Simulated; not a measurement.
How long does HSE06 take for C3H9MoO4?

C3H9MoO4 has 17 atoms, and is taken here with a charge of −1 and with spin multiplicity 1. A run at the HSE06-D4/def2-TZVP level (311 basis functions) needed 9.0 s, on 4 threads of an Arm Neoverse V1, building on an earlier run. Every run below took under ten seconds.

Neighbour distances: Mo–O 1.70 to 1.90 Å, C–O 1.41 Å, C–H 1.11 to 1.12 Å. Single points, run with an electronic-structure code. Settings: def2-TZVP (311 functions); no search from other starts; core potential. Hardware for each run: 4 threads of an Arm Neoverse V1.

Method    Energy (hartree)  HOMO–LUMO gap (eV)  Wall time  Notes
PBE-D4    −488.71843        0.77                5.5 s      started from an earlier run
HSE06-D4  −488.63648        2.18                9.0 s      started from an earlier run
PBE0-D4   −488.65827        2.95                8.5 s

No ratio to PBE-D4 is drawn for HSE06-D4 or PBE0-D4, because of different settings or a start from an earlier run. The highest filled level lies above zero in at least one run, where the extra charge is then held only by the finite basis.

The HSE06-D4 run was launched with:
    dft run in.yaml --threads 4 --pin off --events-out ev --progress --plain --max-ram 6963MiB

Each time is the wall time of a single run on a shared host, where other jobs can slow it. The program was a development build of December 2026, and later builds may differ in speed. Results belong to these settings; their convergence is not shown here.
